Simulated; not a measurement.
# C6O6V: results and run times by method

C6O6V has 13 atoms, and is taken here as neutral and with spin multiplicity 4, which need not be its ground state. A run at the PBE0/def2-TZVP level (417 basis functions) took 1.7 min, on 4 threads of an Intel Xeon Platinum 8375C (Ice Lake). Every run below took under five minutes.

Neighbour distances: V–C 1.99 Å, C–O 1.16 Å. Single point, run with an electronic-structure code. Settings: def2-TZVP (417 functions); unrestricted; no search from other starts. PBE0 took 1.7 min on 4 threads of an Intel Xeon Platinum 8375C (Ice Lake). Result: energy −1623.26747 hartree.

The starting geometry is the same as above. Geometry optimisation, run with an electronic-structure code. Settings: def2-SVP (199 functions); unrestricted; no search from other starts. PBE-D4 took 1.9 min on 4 threads of an Intel Xeon Platinum 8375C (Ice Lake). Result: energy −1622.46760 hartree, dipole 0.89 D.

The PBE0/def2-TZVP run was launched with `dft run in.yaml --threads 4 --pin off --events-out ev --progress --plain --max-ram 9574MiB`.

Times are wall-clock times, each measured once on a host shared with other jobs, which makes it rough. The times of the program are those of a development build of December 2026. The results hold for the settings shown, and need not be converged.
